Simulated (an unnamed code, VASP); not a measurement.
# The cost of calculations on Hg2Cd8Te10

The system is an interface cell of composition Hg2Cd8Te10. A run at the HSE06 level (20 atoms, 4×4×1 k mesh) finished in 25 s in the unnamed code, on one NVIDIA GB200 GPU and 8 threads of an Arm Neoverse V2.

Cell: 20 atoms, edges of 4.589, 4.589 and 32.476 Å, angles of 90°. Single point with forces, populations and analysis of states, run with the unnamed code. Settings: plane waves to 420 eV with PAW; a 4×4×1 k mesh; no spin polarisation. HSE06 took 25 s on one NVIDIA GB200 GPU and 8 threads of an Arm Neoverse V2. Result: gap 1.12 eV, largest force 0.036 eV/Å.

The cell is the same as above. Single point with forces and stress, computed with VASP 6.6.1. Settings: plane waves to 400 eV with PAW (Cd, Hg, Te); a 6×6×1 k mesh; no spin polarisation; PBEsol. Result: gap 0.26 eV.

The HSE06 run was launched with `dft run in.yaml --threads 8 --pin off --max-ram 118750MiB --runs-dir r --events-out ev --progress --plain --backend cuda --devices 0, --max-vram 170GiB`.

Times are wall-clock times, each measured once on a host shared with other jobs, which makes it rough. Other jobs may have used the GPU too. The times of the unnamed code are those of a development build of December 2026. Gaps lie between the cell's highest filled and lowest empty level on the k mesh. Results belong to these settings; their convergence is not shown here.
